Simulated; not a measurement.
Timings for C5H5F2: r²SCAN, CCSD(T) and more

C5H5F2 (SMILES CCc1c(F)[c+]1F) has 12 atoms, and is taken here with a charge of +1 and with spin multiplicity 1. A run at the CCSD(T)/def2-SVP level (123 basis functions) finished in 23 s, on 2 threads of an Intel Xeon at 2.7 GHz. Every run below took under a minute.

Neighbour distances: C–F 1.26 Å, C–C 1.36 to 1.52 Å, C–H 1.10 to 1.11 Å. Single points, computed with an electronic-structure code. Hardware for each run: 2 threads of an Intel Xeon at 2.7 GHz.

Method   Basis                       Energy (hartree)  Correlation energy (hartree)  Wall time  Notes
MP2      def2-TZVPP (287 functions)  −392.17944        −1.25313                      9.3 s      7 frozen orbitals
CCSD(T)  def2-SVP (123 functions)    −391.53278        −1.07633                      23 s       7 frozen orbitals

No ratio is drawn from the two times, since the runs differ in settings.

Another geometry was used too. Neighbour distances: C–F 1.27 Å, C–C 1.37 to 1.53 Å, C–H 1.09 to 1.10 Å. Single point, run with an electronic-structure code. Settings: def2-SVP (123 functions); no search from other starts. r²SCAN-D4 took 1.7 s on 2 threads of an Intel Xeon at 2.7 GHz. Result: energy −392.33753 hartree.

The CCSD(T)/def2-SVP run was launched with:
    dft run input.yaml --threads 2 --pin off --max-ram 4350MiB --events-out events.jsonl --progress --plain --runs-dir runs

Times are wall-clock times, each measured once on a shared host, where other jobs can slow it. The program was a development build of December 2026, and later builds may differ in speed. Unless noted, its times include a search for a lower state from other starts. Results belong to these settings; their convergence is not shown here.
